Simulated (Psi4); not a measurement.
The cost of calculations on AlH2O2F

AlH2O2F has 6 atoms, and is taken here with a charge of +1 and with spin multiplicity 2. A run at the B2PLYP/def2-SVPD level (109 basis functions) took 26 s in Psi4, on 1 thread of an Intel Xeon 6975P-C (Granite Rapids). Every run below took under five minutes.

Neighbour distances: Al–F 1.65 Å, Al–O 1.68 Å, O–H 0.96 Å. Single points, run with Psi4 1.11. Settings: def2-SVPD (109 functions); unrestricted. Each run used 1 thread of an Intel Xeon 6975P-C (Granite Rapids).

Method   Energy (hartree)  Wall time  Notes
r²SCAN   −493.29775        61 s       also forces
B3LYP    −493.45286        23 s
PBE0     −493.05783        27 s       also forces
ωB97M-V  −493.33631        2.2 min
B2PLYP   −493.11789        26 s       8 frozen orbitals; density fitting for correlation

No ratio to r²SCAN is drawn for the higher levels, since the runs differ in settings.

The B2PLYP run was launched with:
    python alfh2o2_ase.py

Each time is the wall time of a single run on a shared host, where other jobs can slow it. Results belong to these settings; their convergence is not shown here.
